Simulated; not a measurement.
What PBE and B3LYP cost for SiH4O2

SiH4O2 has 7 atoms, and is taken here as neutral and with spin multiplicity 1. A geometry optimisation at the B3LYP-D4/def2-mTZVP level (82 basis functions) finished in 42 s, on 2 threads of an Arm Neoverse V2. Every run below took under a minute.

Neighbour distances at the start: Si–O 1.66 to 1.68 Å, O–H 0.97 Å, H–H 0.71 Å. No bond of normal length joins SiH2O2 and H2, which come within 2.67 Å. Geometry optimisation, computed with an electronic-structure code. Settings: def2-mTZVP (82 functions). B3LYP-D4 took 42 s on 2 threads of an Arm Neoverse V2. Result: energy −442.47514 hartree, dipole 1.71 D.

Neighbour distances at the start: Si–O 1.68 to 1.71 Å, O–H 0.97 to 0.98 Å, H–H 0.72 Å. No bond of normal length joins SiH2O2 and H2, which come within 2.66 Å. Geometry optimisation, run with an electronic-structure code. Settings: def2-SVP (66 functions). PBE-D4 took 41 s on 1 thread of an Arm Neoverse V2. Result: energy −441.84955 hartree, dipole 1.67 D.

The B3LYP-D4/def2-mTZVP run was launched with:
    dft run input.yaml --threads 2 --pin off --max-ram 3072MiB --backend cpu --events-out ev --progress --plain --runs-dir out

Each time is the wall time of a single run on a host shared with other jobs, which makes it rough. The program was a development build of December 2026, and later builds may differ in speed. Unless noted, its times include a search for a lower state from other starts. Results belong to these settings; their convergence is not shown here.
